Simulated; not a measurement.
# RhAgF4: results and run times by method

The system is a crystal of composition RhAgF4. A run at the HSE06 level (6 atoms, 4×4×8 k mesh) finished in 27 min, on 1 thread of an Arm Neoverse V1.

Cell: 6 atoms, space group Cmmm, edges of 5.483, 5.483 and 3.159 Å, angles of 90°, 90° and 93.4°, 15.80 Å³ per atom. Single points, run with an electronic-structure code. Settings: no spin polarisation. Each run used 1 thread of an Arm Neoverse V1.
- PBE (plane waves to 420 eV with PAW; 6×6×8 mesh; started from an earlier run; also bands on a path): 36 s; gap 0.71 eV
- r²SCAN (plane waves to 500 eV with PAW; 6×6×8 mesh; also forces and stress): 31 s; gap 1.10 eV, pressure −3.7 GPa, largest force 0.219 eV/Å
- HSE06 (plane waves to 420 eV with PAW; 4×4×8 mesh; also forces, stress, bands on a path, DOS, populations and fields on a grid): 27 min; gap 2.70 eV, pressure −3.5 GPa, largest force 0.741 eV/Å

No ratio to PBE is drawn for r²SCAN or HSE06, since the runs differ in settings.

The HSE06 run was launched with `dft run input.yaml --threads 1 --pin off --max-ram 2560MiB --backend cpu --events-out ev --progress --plain --runs-dir out`.

Each time is the wall time of a single run on a host shared with other jobs, which makes it rough. The times of the program are those of a development build of December 2026. Gaps are read on the k mesh, which can miss the band edges. Results belong to these settings; their convergence is not shown here.
